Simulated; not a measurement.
Timings for SbI3Cl8: PBE and r²SCAN

The system is a periodic cell of composition SbI3Cl8. A relaxation of cell and atoms at the r²SCAN level (12 atoms, 3×3×3 shifted k mesh) took 2.2 min, on 2 threads of an Intel Xeon Platinum 8559C (Emerald Rapids), building on an earlier run.

Starting cell: 12 atoms, space group P-1, edges of 7.012, 7.035 and 7.706 Å, angles of 88.4°, 82.8° and 81.6°, 31.09 Å³ per atom. Relaxation of cell and atoms, run with an electronic-structure code. Further output: DOS, populations and fields on a grid. Settings: plane waves to 500 eV with PAW; a 3×3×3 shifted k mesh; no spin polarisation; started from an earlier run. r²SCAN took 2.2 min on 2 threads of an Intel Xeon Platinum 8559C (Emerald Rapids). Result: relaxed volume 34.16 Å³/atom, gap 1.60 eV.

Another cell: 12 atoms, space group P-1, edges of 7.040, 7.063 and 7.736 Å, angles of 88.4°, 82.8° and 81.6°, 31.46 Å³ per atom. Single point with forces, stress, DOS, populations and fields on a grid, run with an electronic-structure code. Settings: plane waves to 420 eV with PAW; a 3×3×3 k mesh; no spin polarisation; started from an earlier run. PBE took 33 s on 1 thread of an Intel Xeon Platinum 8488C (Sapphire Rapids). Result: gap 1.29 eV, pressure 2.3 GPa, largest force 0.563 eV/Å.

The forces show that the atoms are well away from equilibrium.

The r²SCAN run was launched with:
    dft run input.yaml --threads 2 --pin off --max-ram 3584MiB --backend cpu --events-out ev --progress --plain --runs-dir out

Each time is the wall time of a single run on a host shared with other jobs, which makes it rough. The times of the program are those of a development build of December 2026. Gaps are read on the k mesh, which can miss the band edges. The results hold for the settings shown, and need not be converged.
